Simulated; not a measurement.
Timings for In3: PBE, CCSD(T) and more

In3 has 3 atoms, and is taken here as neutral and with spin multiplicity 4, which need not be its ground state. A run at the CCSD(T)/def2-SVP level (78 basis functions) took 14 s, on 2 threads of an Intel Xeon Platinum 8259CL (Cascade Lake), building on an earlier run. Every run below took under five minutes.

Neighbour distances: In–In 2.93 Å. Single points, computed with an electronic-structure code. Settings: unrestricted; no search from other starts; core potential; started from an earlier run. Each one ran with 2 threads of an Intel Xeon Platinum 8259CL (Cascade Lake).

Method     Basis                      Energy (hartree)  Correlation energy (hartree)  Wall time  Notes
PBE-D4     def2-TZVP (150 functions)  −570.46780        –                             5.0 s
revPBE-D4  def2-TZVP (150 functions)  −570.61711        –                             6.0 s
B97M-V     def2-TZVP (150 functions)  −570.44257        –                             19 s
r²SCAN-D4  def2-TZVP (150 functions)  −570.65793        –                             9.5 s
HF         def2-TZVP (150 functions)  −567.67849        –                             19 s
HSE06-D4   def2-TZVP (150 functions)  −570.44864        –                             13 s
PBE0-D4    def2-TZVP (150 functions)  −570.45090        –                             11 s
ωB97M-V    def2-TZVP (150 functions)  −570.27246        –                             62 s
PBE-QIDH   def2-TZVP (150 functions)  −569.81592        –                             21 s       12 frozen orbitals
MP2        def2-TZVP (150 functions)  −568.48469        −0.80618                      9.5 s      12 frozen orbitals
RPA@PBE    def2-TZVP (150 functions)  −568.73109        −1.10141                      11 s       12 frozen orbitals
CCSD(T)    def2-SVP (78 functions)    −567.90893        −0.24383                      14 s       12 frozen orbitals

No ratio to PBE-D4/def2-TZVP is drawn for the higher levels, because of different settings or a start from an earlier run.

The CCSD(T)/def2-SVP run was launched with:
    dft run in.yaml --threads 2 --pin off --events-out ev --progress --plain --max-ram 4352MiB

Each time is the wall time of a single run on a shared host, where other jobs can slow it. The program was a development build of December 2026, and later builds may differ in speed. The results hold for the settings shown, and need not be converged.
